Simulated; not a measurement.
Timings for Be3ZnTe4: PBE, r²SCAN and more

The system is a crystal of composition Be3ZnTe4. A run at the r²SCAN level (8 atoms, 8×8×4 k mesh) took 4.4 min, on 1 thread of an Intel Xeon 6975P-C (Granite Rapids). Every run below took under five minutes.

Cell: 8 atoms, space group P-4m2, edges of 4.085, 4.085 and 11.657 Å, angles of 90°, 24.31 Å³ per atom. Single points with forces and stress, computed with an electronic-structure code. Settings: no spin polarisation.

Method  Basis        k mesh  Gap (eV)  Pressure (GPa)  Largest force (eV/Å)  Wall time  Hardware                                        Notes
PBE     PAW, 420 eV  4×4×2   1.96      0.1             0.027                 1.3 s      4 threads, Intel Xeon 6975P-C (Granite Rapids)
PBEsol  PAW, 420 eV  8×8×4   1.87      −2.0            0.122                 44 s       4 threads, Intel Xeon 6975P-C (Granite Rapids)  also bands on a path, DOS, Bader charges and populations
r²SCAN  PAW, 500 eV  8×8×4   2.32      −0.6            0.168                 4.4 min    1 thread, Intel Xeon 6975P-C (Granite Rapids)   also bands on a path, DOS, Bader charges, populations and fields on a grid

No ratio to PBE is drawn for r²SCAN, since the runs differ in hardware and settings.

The r²SCAN run was launched with:
    dft run input.yaml --threads 1 --pin off --max-ram 2560MiB --backend cpu --events-out ev --progress --plain --runs-dir out

Each time is the wall time of a single run on a shared host, where other jobs can slow it. The program was a development build of December 2026, and later builds may differ in speed. Gaps are read on the k mesh, which can miss the band edges. Results belong to these settings; their convergence is not shown here.
